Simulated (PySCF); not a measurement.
# The cost of calculations on C6H11NO2

C6H11NO2 (SMILES O=[N+]([O-])C1CCCCC1) has 20 atoms, and is taken here as neutral and with spin multiplicity 1. An NMR calculation at the PBE0/pcSseg-1 level (208 basis functions) took 33 s in PySCF, on 1 thread of an Arm Neoverse V1. Every run below took under a minute.

Neighbour distances: N–O 1.21 Å, C–N 1.50 Å, C–C 1.52 to 1.53 Å, C–H 1.10 Å. NMR calculations, computed with PySCF 2.14.0 (with in-house routines). Settings: pcSseg-1 (208 functions); density fitting; continuum solvent, chloroform. Each one ran with 1 thread of an Arm Neoverse V1.
- PBE0: 33 s; mean C shielding 145.4 ppm, mean H shielding 29.39 ppm, HOMO–LUMO gap 6.75 eV
- WP04: 34 s; mean C shielding 131.2 ppm, mean H shielding 29.71 ppm, HOMO–LUMO gap 5.35 eV
- ωB97X-D: 44 s; mean C shielding 146.0 ppm, mean H shielding 29.55 ppm, HOMO–LUMO gap 10.51 eV

Times are wall-clock times, each measured once on a host shared with other jobs, which makes it rough. Results belong to these settings; their convergence is not shown here.
